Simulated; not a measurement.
The cost of calculations on AlSi2NH6Cl2

AlSi2NH6Cl2 has 12 atoms, and is taken here as neutral and with spin multiplicity 1. A run at the r²SCAN-D4/def2-SVP level (134 basis functions) finished in 4.2 s, on 2 threads of an Arm Neoverse V2. Every run below took under ten seconds.

Neighbour distances include: Si–Cl 2.09 Å, Al–Cl 2.38 Å, Si–N 1.70 Å, Al–N 1.97 Å. Single points, run with an electronic-structure code. Each run used 2 threads of an Arm Neoverse V2.

Method     Basis                     Energy (hartree)  HOMO–LUMO gap (eV)  Wall time  Notes
r²SCAN-D4  def2-SVP (134 functions)  −1799.57500       5.07                4.2 s      no search from other starts
HF         STO-3G (56 functions)     −1776.79990       –                   0.34 s

No cost ratio is given, since the runs differ in settings.

The r²SCAN-D4/def2-SVP run was launched with:
    dft run input.yaml --threads 2 --pin off --max-ram 6090MiB --events-out events.jsonl --progress --plain --runs-dir runs

Each time is the wall time of a single run on a shared host, where other jobs can slow it. The times of the program are those of a development build of December 2026. Unless noted, its times include a search for a lower state from other starts. The results hold for the settings shown, and need not be converged.
